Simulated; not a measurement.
What r²SCAN and CCSD(T) cost for C5H9NS

C5H9NS (SMILES CC1CNC(=S)C1) has 16 atoms, and is taken here as neutral and with spin multiplicity 1. A run at the CCSD(T)/def2-SVP level (147 basis functions) took 60 s, on 2 threads of an Arm Neoverse V2.

Neighbour distances include: C–S 1.65 Å, C–N 1.36 to 1.45 Å, C–C 1.52 to 1.55 Å, N–H 1.02 Å. Single points, run with an electronic-structure code. Each one ran with 2 threads of an Arm Neoverse V2.

Method   Basis                       Energy (hartree)  Correlation energy (hartree)  HOMO–LUMO gap (eV)  Dipole (D)  Wall time  Notes
PBE0     def2-SVPD (219 functions)   −648.18826        –                             5.14                5.26        11 s       also forces
MP2      def2-TZVPP (354 functions)  −647.88319        −1.21507                      –                   –           18 s       11 frozen orbitals
CCSD(T)  def2-SVP (147 functions)    −647.34763        −1.08976                      –                   –           60 s       11 frozen orbitals

No ratio to PBE0/def2-SVPD is drawn for MP2/def2-TZVPP or CCSD(T)/def2-SVP, since the runs differ in settings.

Another geometry was used too. Neighbour distances include: C–S 1.63 Å, C–N 1.34 to 1.44 Å, C–C 1.50 to 1.54 Å, N–H 1.01 Å. Single point, run with an electronic-structure code. Settings: def2-SVP (147 functions); no search from other starts. r²SCAN-D4 took 3.9 s on 2 threads of an Arm Neoverse V2. Result: energy −648.42431 hartree, HOMO–LUMO gap 3.56 eV.

The CCSD(T)/def2-SVP run was launched with:
    dft run input.yaml --threads 2 --pin off --max-ram 5220MiB --events-out events.jsonl --progress --plain --runs-dir runs

Times are wall-clock times, each measured once on a shared host, where other jobs can slow it. The program was a development build of December 2026, and later builds may differ in speed. Unless noted, its times include a search for a lower state from other starts. Results belong to these settings; their convergence is not shown here.
